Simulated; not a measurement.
# Y32N31H: results and run times by method

The system is a supercell of composition Y32N31H with a charge of +1 per cell. A run at the HSE06 level (64 atoms, 1×1×1 shifted k mesh) took 48 s, on one NVIDIA GB300 GPU and 8 threads of an Arm Neoverse V2. Every run below took under a minute.

Cell: 64 atoms, edges of 9.713 Å, angles of 90°, 14.32 Å³ per atom. Single points with forces, populations and analysis of states, computed with an electronic-structure code. Settings: a 1×1×1 shifted k mesh; spin-polarised; symmetry off. Each one ran with one NVIDIA GB300 GPU and 8 threads of an Arm Neoverse V2.
- r²SCAN (plane waves to 500 eV with PAW): 9.3 s; gap 0.12 eV, largest force 0.040 eV/Å, net moment 1.00 μB
- HSE06 (plane waves to 420 eV with PAW): 48 s; gap 0.37 eV, largest force 0.083 eV/Å, net moment 1.00 μB

No ratio is drawn from the two times, since the runs differ in settings. At one k point in this cell, the results of HSE06 may be off.

The HSE06 run was launched with `dft run in.yaml --threads 8 --pin off --max-ram 118750MiB --runs-dir r --events-out ev --progress --plain --backend cuda --devices 0,`.

Times are wall-clock times, each measured once on a shared host, where other jobs can slow it. Other jobs may have used the GPU too. The program was a development build of December 2026, and later builds may differ in speed. With spin, its times can include a search for a lower state. Gaps lie between the cell's highest filled and lowest empty level on the k mesh. The results hold for the settings shown, and need not be converged.
